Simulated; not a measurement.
# Sr6O5 at 3 levels of theory: results, times and hardware

Sr6O5 has 11 atoms, and is taken here as neutral and with spin multiplicity 1. A run at the PBE0-D4/def2-TZVP level (353 basis functions) finished in 10 s, on 4 threads of an Intel Xeon 6975P-C (Granite Rapids), building on an earlier run. Every run below took under a minute.

Neighbour distances: Sr–Sr 3.50 to 4.21 Å, Sr–O 2.17 to 2.49 Å. Single points, computed with an electronic-structure code. Settings: def2-TZVP (353 functions); no search from other starts; core potential; started from an earlier run. Hardware for each run: 4 threads of an Intel Xeon 6975P-C (Granite Rapids).
- PBE-D4 (also forces): 6.5 s; energy −560.73627 hartree, HOMO–LUMO gap 0.32 eV, dipole 1.04 D
- r²SCAN-D4: 10 s; energy −561.00711 hartree, HOMO–LUMO gap 0.31 eV
- PBE0-D4: 10 s; energy −560.63753 hartree, HOMO–LUMO gap 0.78 eV

No ratio to PBE-D4 is drawn for r²SCAN-D4 or PBE0-D4, since the runs differ in settings.

The PBE0-D4 run was launched with `dft run in.yaml --threads 4 --pin off --events-out ev --progress --plain --max-ram 6963MiB`.

Times are wall-clock times, each measured once on a host shared with other jobs, which makes it rough. The times of the program are those of a development build of December 2026. The results hold for the settings shown, and need not be converged.
